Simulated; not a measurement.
# AlBSiH at 10 levels of theory: results, times and hardware

AlBSiH has 4 atoms, and is taken here as neutral and with spin multiplicity 4, which need not be its ground state. A run at the BCCD/6-31G level (37 basis functions) needed 18 s, on 1 thread of an Arm Neoverse V2. Every run below took under a minute.

Neighbour distances: Al–Si 2.31 Å, Al–B 2.11 Å, Si–H 1.64 Å. Single points, computed with an electronic-structure code. Each one ran with 1 thread of an Arm Neoverse V2.

| Method | Basis | Energy (hartree) | Correlation energy (hartree) | Dipole (D) | Wall time | Notes |
| --- | --- | --- | --- | --- | --- | --- |
| PBE | cc-pVDZ (55 functions) | −556.81363 | – | – | 11 s | unrestricted |
| r²SCAN | cc-pVDZ (55 functions) | −557.06780 | – | 0.53 | 21 s | unrestricted; also forces |
| HF | cc-pVDZ (55 functions) | −555.91632 | – | – | 2.4 s | unrestricted |
| B3LYP | cc-pVDZ (55 functions) | −557.17380 | – | – | 7.0 s | unrestricted |
| HSE06 | cc-pVDZ (55 functions) | −556.85059 | – | – | 8.5 s | unrestricted |
| r²SCAN0 | cc-pVDZ (55 functions) | −557.05612 | – | – | 12 s | unrestricted |
| B2PLYP | cc-pVDZ (55 functions) | −556.85055 | – | – | 15 s | 11 frozen orbitals; unrestricted |
| MP2 | def2-SVP (55 functions) | −555.87796 | −0.16817 | – | 4.8 s | 11 frozen orbitals; restricted open-shell |
| RPA@PBE | cc-pVDZ (55 functions) | −556.26309 | −0.38937 | – | 14 s | 11 frozen orbitals; unrestricted |
| BCCD | 6-31G (37 functions) | −555.96742 | −0.14138 | – | 18 s | no frozen orbitals; restricted open-shell |

No ratio to PBE/cc-pVDZ is drawn for the higher levels, because of different settings or searches for a lower state. ⟨S²⟩ of the unrestricted determinant reaches 3.92, against 3.75 for a pure spin state.

The BCCD/6-31G run was launched with `dft run in.yaml --threads 1 --pin off --events-out ev --progress --plain --max-ram 2393MiB`.

Times are wall-clock times, each measured once on a host shared with other jobs, which makes it rough. The program was a development build of December 2026, and later builds may differ in speed. Unless noted, its times include a search for a lower state from other starts. The results hold for the settings shown, and need not be converged.
